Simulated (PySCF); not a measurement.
# CH4AlFO at 2 levels of theory: results, times and hardware

CH4AlFO has 8 atoms, and is taken here as neutral and with spin multiplicity 1. A run at the G₀W₀@HCTH407/pc-0 level (48 basis functions) took 13 s in PySCF, on 1 thread of an AMD EPYC (Zen 3).

Neighbour distances include: Al–O 1.87 Å, Al–C 2.03 Å, C–F 1.39 Å, C–O 1.53 Å. Single points, computed with PySCF 2.14.0. Each one ran with 1 thread of an AMD EPYC (Zen 3).

| Method | Basis | Energy (hartree) | HOMO–LUMO gap (eV) | Dipole (D) | Wall time | Notes |
| --- | --- | --- | --- | --- | --- | --- |
| XLYP-D4 | def2-TZVPD (196 functions) | −458.30034 | 4.62 | 2.71 | 46 s | density fitting |
| G₀W₀@HCTH407 | pc-0 (48 functions) | – | 11.50 | – | 13 s |  |

No ratio is drawn from the two times, since the runs differ in settings. The GW gap is that between quasiparticle levels.

The G₀W₀@HCTH407/pc-0 run was launched with `OMP_NUM_THREADS=1 python input.py`.

Each time is the wall time of a single run on a shared host, where other jobs can slow it. The results hold for the settings shown, and need not be converged.
